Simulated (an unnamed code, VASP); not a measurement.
# How long does r²SCAN take for NaRuO3?

The system is a crystal of composition NaRuO3. A run at the r²SCAN level (10 atoms, 5×5×5 k mesh) needed 11 min in VASP, with 1 MPI rank on an AMD EPYC 7R13 (Zen 3).

Starting cell: 5 atoms, space group Pm-3m, edges of 3.842 Å, angles of 90°, 11.34 Å³ per atom. Relaxation of cell and atoms, computed with the unnamed code. Further output: populations. Settings: plane waves to 420 eV with PAW; an 8×8×8 k mesh; spin-polarised; PBE. Result: relaxed volume 11.39 Å³/atom, no gap, net moment 0.66 μB.

Another cell: 10 atoms, space group Pm-3m, edges of 5.443 Å, angles of 60°, 11.40 Å³ per atom. Single point with populations, run with VASP 6.6.1. Settings: plane waves to 660 eV with PAW (Na_pv, O, Ru_pv); a 5×5×5 k mesh; spin-polarised. r²SCAN took 11 min with 1 MPI rank on an AMD EPYC 7R13 (Zen 3). Result: no gap, pressure −5.4 GPa.

The time of r²SCAN includes a first step with PBE, which took 3.2 min.

Each step of the r²SCAN run was launched with `mpirun -np 1 vasp_std > vasp.out`.

Each time is the wall time of a single run on a shared host, where other jobs can slow it. The unnamed code was a development build of December 2026. Results belong to these settings; their convergence is not shown here.
